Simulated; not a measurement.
# What LDA and HSE06 cost for ZrSeS

The system is a periodic cell of composition ZrSeS. A run at the HSE06 level (12 atoms, 4×4×4 k mesh) needed 5.8 min, on 4 threads of an AMD EPYC 9R45 (Zen 5). Every run below took under ten minutes.

Starting cell: 12 atoms, space group P1, edges of 7.226, 7.226 and 7.535 Å, angles of 105.1°, 105.1° and 117.1°, 25.27 Å³ per atom. Relaxations of cell and atoms, computed with an electronic-structure code. Settings: a 4×4×4 k mesh; no spin polarisation. Each one ran with 4 threads of an AMD EPYC 9R45 (Zen 5).
- LDA (plane waves to 420 eV with PAW): 47 s; relaxed volume 22.44 Å³/atom, gap 0.13 eV
- PBEsol (plane waves to 420 eV with PAW): 41 s; relaxed volume 23.73 Å³/atom, gap 0.33 eV
- r²SCAN+rVV10 (plane waves to 500 eV with PAW): 1.9 min; relaxed volume 24.35 Å³/atom, gap 0.79 eV

No ratio to LDA is drawn for r²SCAN+rVV10, since the runs differ in settings.

Another cell: 12 atoms, space group P1, edges of 6.657, 6.654 and 7.163 Å, angles of 105.7°, 105.5° and 114.9°, 20.77 Å³ per atom. Single points with forces, stress and bands on a path, computed with an electronic-structure code. Settings: plane waves to 420 eV with PAW; no spin polarisation. Hardware for each run: 4 threads of an AMD EPYC 9R45 (Zen 5).
- LDA-D3(BJ) (8×8×6 mesh; also DOS): 80 s; no gap, pressure 0.0 GPa, largest force 0.000 eV/Å
- HSE06 (4×4×4 mesh): 5.8 min; gap 0.33 eV, pressure 9.1 GPa, largest force 0.100 eV/Å

No ratio is drawn from the two times, since the runs differ in settings.

The HSE06 run was launched with `dft run input.yaml --threads 4 --pin off --max-ram 10240MiB --backend cpu --events-out ev --progress --plain --runs-dir out`.

Times are wall-clock times, each measured once on a shared host, where other jobs can slow it. The program was a development build of December 2026, and later builds may differ in speed. Gaps are read on the k mesh, which can miss the band edges. Results belong to these settings; their convergence is not shown here.
